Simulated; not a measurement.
# C2H3FSiZn: results and run times by method

C2H3FSiZn has 8 atoms, and is taken here as neutral and with spin multiplicity 1. A run at the r²SCAN-D4/def2-SVP level (106 basis functions) finished in 6.6 s, on 2 threads of an AMD EPYC (Zen 3). Every run below took under a minute.

Neighbour distances include: Zn–C 2.30 Å, Si–F 1.61 Å, Si–C 1.84 Å, C–C 1.23 Å. Single points, run with an electronic-structure code. Each run used 2 threads of an AMD EPYC (Zen 3).

| Method | Basis | Energy (hartree) | Wall time | Notes |
| --- | --- | --- | --- | --- |
| r²SCAN-D4 | def2-SVP (106 functions) | −2246.08824 | 6.6 s | no search from other starts |
| HF | STO-3G (45 functions) | −2217.29261 | 23 s |  |

No ratio is drawn from the two times, since the runs differ in settings.

The r²SCAN-D4/def2-SVP run was launched with `dft run input.yaml --threads 2 --pin off --max-ram 4350MiB --events-out events.jsonl --progress --plain --runs-dir runs`.

Times are wall-clock times, each measured once on a host shared with other jobs, which makes it rough. The times of the program are those of a development build of December 2026. Unless noted, its times include a search for a lower state from other starts. The results hold for the settings shown, and need not be converged.
